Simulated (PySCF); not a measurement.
# TbF4: results and run times by method

TbF4 has 5 atoms, and is taken here as neutral and with spin multiplicity 1. A run at the B3LYP level (86 basis functions) finished in 3.6 s in PySCF, on 2 threads of an Arm Neoverse V1, building on an earlier run. Every run below took under ten seconds.

Neighbour distances: Tb–F 1.95 Å. Single points with forces, run with PySCF 2.14.0. Settings: Tb lcecp-2-SVP with ECP53, F def2-SVP (86 functions); density fitting; 7 f electrons in the core, outside the multiplicity; started from an earlier run. Each run used 2 threads of an Arm Neoverse V1.
- revPBE: 4.1 s; energy −442.65776 hartree, HOMO–LUMO gap 7.78 eV
- B3LYP: 3.6 s; energy −442.75953 hartree, HOMO–LUMO gap 10.03 eV

No cost ratio is given, because of a start from an earlier run.

The B3LYP run was launched with `OMP_NUM_THREADS=2 python run.py`.

Times are wall-clock times, each measured once on a host shared with other jobs, which makes it rough. The results hold for the settings shown, and need not be converged.
